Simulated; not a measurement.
The cost of calculations on C2H4AlN

C2H4AlN has 8 atoms, and is taken here as neutral and with spin multiplicity 1. A run at the CCSD(T)/def2-TZVPP level (191 basis functions) took 50 s, on 2 threads of an Arm Neoverse V1. Every run below took under a minute.

Neighbour distances include: C–N 1.21 Å, C–C 1.32 Å, Al–H 1.67 Å, N–H 1.02 Å. No bond of normal length joins C2H3N and AlH, which come within 2.59 Å. Single points, computed with an electronic-structure code. Settings: def2-TZVPP (191 functions). Each run used 2 threads of an Arm Neoverse V1.

Method     Energy (hartree)  Correlation energy (hartree)  HOMO–LUMO gap (eV)  Wall time  Notes
PBE-D4     −375.45875        –                             –                   2.3 s
r²SCAN-D4  −375.64577        –                             –                   4.7 s
B3LYP-D4   −375.79554        –                             –                   2.5 s
PBE0-D4    −375.48174        –                             3.70                3.0 s
ωB97M-V    −375.68203        –                             –                   11 s
CCSD(T)    −375.03378        −0.64947                      –                   50 s       8 frozen orbitals

On like hardware and at like settings, r²SCAN-D4 took about 2.1 times as long as PBE-D4, ωB97M-V about 4.7 times and CCSD(T) about 22 times.

The CCSD(T) run was launched with:
    dft run in.yaml --threads 2 --pin off --events-out ev --progress --plain --max-ram 4352MiB

Times are wall-clock times, each measured once on a host shared with other jobs, which makes it rough. The times of the program are those of a development build of December 2026. Unless noted, its times include a search for a lower state from other starts. The results hold for the settings shown, and need not be converged.
